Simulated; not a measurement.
CH4Si: results and run times by method

CH4Si has 6 atoms, and is taken here as neutral and with spin multiplicity 5, which need not be its ground state. A run at the SC-NEVPT2(4,7)/6-31G level (30 basis functions) finished in 5.0 s, on 1 thread of an Arm Neoverse V1.

Neighbour distances: Si–C 1.81 Å, Si–H 1.49 Å, C–H 1.08 Å. Single points, computed with an electronic-structure code. Hardware for each run: 1 thread of an Arm Neoverse V1.

Method          Basis                    Energy (hartree)  Correlation energy (hartree)  Wall time  Notes
PBE             cc-pVDZ (52 functions)   −329.33008        –                             9.0 s      unrestricted
B97M-V          cc-pVDZ (52 functions)   −329.45990        –                             36 s       unrestricted
r²SCAN          cc-pVDZ (52 functions)   −329.49112        –                             31 s       unrestricted
HF              cc-pVDZ (52 functions)   −328.70055        –                             2.7 s      unrestricted
B3LYP           cc-pVDZ (52 functions)   −329.55480        –                             8.5 s      unrestricted
PBE0            cc-pVDZ (52 functions)   −329.36175        –                             5.5 s      unrestricted
ωB97M-V         cc-pVDZ (52 functions)   −329.46355        –                             23 s       unrestricted
B2PLYP          cc-pVDZ (52 functions)   −329.34302        –                             12 s       6 frozen orbitals; unrestricted
MP2             def2-SVP (52 functions)  −328.75317        −0.17539                      2.4 s      6 frozen orbitals; unrestricted
RPA@PBE         cc-pVDZ (52 functions)   −329.08248        −0.42471                      13 s       6 frozen orbitals; unrestricted
SC-NEVPT2(4,7)  6-31G (30 functions)     −328.69346        –                             5.0 s      frozen core; restricted open-shell; also forces

No ratio to PBE/cc-pVDZ is drawn for the higher levels, because of different settings or searches for a lower state.

The SC-NEVPT2(4,7)/6-31G run was launched with:
    dft run in.yaml --threads 1 --pin off --events-out ev --progress --plain --max-ram 2393MiB

Each time is the wall time of a single run on a shared host, where other jobs can slow it. The program was a development build of December 2026, and later builds may differ in speed. Unless noted, its times include a search for a lower state from other starts. Results belong to these settings; their convergence is not shown here.
